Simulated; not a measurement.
# Timings for B4P4: PBE, PBE0 and more

B4P4 has 8 atoms, and is taken here as neutral and with spin multiplicity 3, which need not be its ground state. A run at the PBE0-D4/def2-TZVP level (272 basis functions) finished in 94 s, on 4 threads of an AMD EPYC 9R45 (Zen 5). Every run below took under five minutes.

Neighbour distances: B–P 1.81 Å, B–B 2.00 Å. Single points, run with an electronic-structure code. Settings: def2-TZVP (272 functions); unrestricted; no search from other starts. Each run used 4 threads of an AMD EPYC 9R45 (Zen 5).

| Method | Energy (hartree) | Wall time | Notes |
| --- | --- | --- | --- |
| PBE-D4 | −1464.06867 | 7.0 s | started from an earlier run |
| r²SCAN-D4 | −1464.66337 | 15 s | started from an earlier run |
| PBE0-D4 | −1464.17873 | 94 s |  |

No ratio to PBE-D4 is drawn for r²SCAN-D4 or PBE0-D4, because of different settings or a start from an earlier run.

The PBE0-D4 run was launched with `dft run in.yaml --threads 4 --pin off --events-out ev --progress --plain --max-ram 4787MiB`.

Times are wall-clock times, each measured once on a shared host, where other jobs can slow it. The times of the program are those of a development build of December 2026. The results hold for the settings shown, and need not be converged.
